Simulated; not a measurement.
# B25AsN24: results and run times by method

The system is a slab of composition B25AsN24. A run at the HSE06 level (50 atoms, 1×1×1 k mesh) took 69 s, on one NVIDIA H100 GPU and 2 threads of an AMD EPYC 7R13 (Zen 3).

Cell: 50 atoms, edges of 12.518, 12.518 and 15.000 Å, angles of 90°, 90° and 120°. Single point with forces, populations and analysis of states, run with an electronic-structure code. Settings: plane waves to 420 eV with PAW; a 1×1×1 k mesh; no spin polarisation. HSE06 took 69 s on one NVIDIA H100 GPU and 2 threads of an AMD EPYC 7R13 (Zen 3). Result: gap 5.28 eV, largest force 0.212 eV/Å.

Starting cell: 50 atoms, edges of 12.518, 12.518 and 15.000 Å, angles of 90°, 90° and 120°. Its atoms' positions may differ from those above. Relaxation of the atoms, run with an electronic-structure code. Further output: populations. Settings: plane waves to 420 eV with PAW; a 1×1×1 k mesh; no spin polarisation. PBEsol took 42 s on one NVIDIA H100 GPU and 2 threads of an AMD EPYC 7R13 (Zen 3). Result: gap 3.96 eV.

The HSE06 run was launched with `dft run in.yaml --threads 2 --pin off --max-ram 30400MiB --runs-dir r --events-out ev --progress --plain --backend cuda --devices 0, --max-vram 18GiB`.

Each time is the wall time of a single run on a host shared with other jobs, which makes it rough. Other jobs may have used the GPU too. The times of the program are those of a development build of December 2026. Gaps lie between the cell's highest filled and lowest empty level on the k mesh. The results hold for the settings shown, and need not be converged.
